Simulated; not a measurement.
Timings for B5: PBE, CCSD(T) and more

B5 has 5 atoms, and is taken here with a charge of +1 and with spin multiplicity 1. A run at the CCSD(T)/def2-TZVPP level (155 basis functions) took 2.8 s, on 4 threads of an AMD EPYC 9R45 (Zen 5), building on an earlier run. Every run below took under ten seconds.

Neighbour distances: B–B 1.56 to 1.57 Å. Single points, computed with an electronic-structure code. Settings: no search from other starts. Hardware for each run: 4 threads of an AMD EPYC 9R45 (Zen 5).

Method        Basis                       Energy (hartree)  Correlation energy (hartree)  HOMO–LUMO gap (eV)  Wall time  Notes
PBE-D4        def2-TZVP (155 functions)   −123.50819        –                             2.78                0.45 s     started from an earlier run
r²SCAN-D4     def2-TZVP (155 functions)   −123.61092        –                             3.06                0.85 s     started from an earlier run; also forces
HF            6-31G (45 functions)        −122.76941        –                             8.59                0.15 s
CAM-B3LYP-D4  def2-TZVP (155 functions)   −123.58105        –                             6.53                0.65 s     started from an earlier run
HSE06-D4      def2-TZVP (155 functions)   −123.50677        –                             3.62                0.60 s     started from an earlier run
PBE0-D4       def2-TZVP (155 functions)   −123.51453        –                             4.38                0.55 s     started from an earlier run
MP2           def2-TZVP (155 functions)   −123.29889        −0.44084                      –                   0.55 s     5 frozen orbitals; started from an earlier run
RPA@PBE       def2-TZVP (155 functions)   −123.56429        −0.74678                      –                   0.80 s     5 frozen orbitals; started from an earlier run
CCSD(T)       def2-TZVPP (155 functions)  −123.34762        −0.48957                      –                   2.8 s      5 frozen orbitals; started from an earlier run

No ratio to PBE-D4/def2-TZVP is drawn for the higher levels, because of different settings or a start from an earlier run.

The CCSD(T)/def2-TZVPP run was launched with:
    dft run in.yaml --threads 4 --pin off --events-out ev --progress --plain --max-ram 3916MiB

Each time is the wall time of a single run on a host shared with other jobs, which makes it rough. The times of the program are those of a development build of December 2026. The results hold for the settings shown, and need not be converged.
